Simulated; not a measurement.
# Timings for CH3AlGaSi: HF and r²SCAN

CH3AlGaSi has 7 atoms, and is taken here as neutral and with spin multiplicity 2. A run at the r²SCAN-D4/def2-SVP level (97 basis functions) finished in 3.6 s, on 2 threads of an Intel Xeon Platinum 8375C (Ice Lake). Every run below took under a minute.

Neighbour distances include: Ga–Al 2.68 Å, Al–Si 2.61 Å, Si–C 1.74 Å, Al–C 1.96 Å. Single points, computed with an electronic-structure code. Settings: unrestricted. Each run used 2 threads of an Intel Xeon Platinum 8375C (Ice Lake).

| Method | Basis | Energy (hartree) | Wall time | Notes |
| --- | --- | --- | --- | --- |
| r²SCAN-D4 | def2-SVP (97 functions) | −2495.99894 | 3.6 s | no search from other starts |
| HF | STO-3G (44 functions) | −2464.44913 | 12 s |  |

No cost ratio is given, since the runs differ in settings. ⟨S²⟩ of the unrestricted determinant reaches 2.45, against 0.75 for a pure spin state.

The r²SCAN-D4/def2-SVP run was launched with `dft run input.yaml --threads 2 --pin off --max-ram 4350MiB --events-out events.jsonl --progress --plain --runs-dir runs`.

Times are wall-clock times, each measured once on a shared host, where other jobs can slow it. The program was a development build of December 2026, and later builds may differ in speed. Unless noted, its times include a search for a lower state from other starts. The results hold for the settings shown, and need not be converged.
